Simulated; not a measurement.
How long does CCSD(T) take for AlSiN2H?

AlSiN2H (SMILES N=[Si]=[N][Al]) has 5 atoms, and is taken here as neutral and with spin multiplicity 1. A run at the CCSD(T)/def2-TZVPP level (160 basis functions) finished in 69 s, on 1 thread of an AMD EPYC (Zen 3). Every run below took under five minutes.

Neighbour distances: Si–N 1.61 to 1.62 Å, Al–N 1.80 Å, N–H 1.01 Å. Single points, run with an electronic-structure code. Each one ran with 1 thread of an AMD EPYC (Zen 3).

Method     Basis                    Energy (hartree)  Wall time  Notes
r²SCAN-D4  def2-SVP (69 functions)  −641.62628        3.6 s      no search from other starts
HF         STO-3G (29 functions)    −632.49789        0.45 s

No cost ratio is given, since the runs differ in settings.

Another geometry was used too. Neighbour distances: Si–N 1.57 to 1.58 Å, Al–N 1.79 Å, N–H 1.01 Å. Single point, run with an electronic-structure code. Settings: def2-TZVPP (160 functions). CCSD(T) (12 frozen orbitals) took 69 s on 1 thread of an AMD EPYC (Zen 3). Result: energy −640.97650 hartree, correlation energy −0.61111 hartree.

The CCSD(T)/def2-TZVPP run was launched with:
    dft run input.yaml --threads 1 --pin off --max-ram 2610MiB --events-out events.jsonl --progress --plain --runs-dir runs

Each time is the wall time of a single run on a shared host, where other jobs can slow it. The times of the program are those of a development build of December 2026. Unless noted, its times include a search for a lower state from other starts. The results hold for the settings shown, and need not be converged.
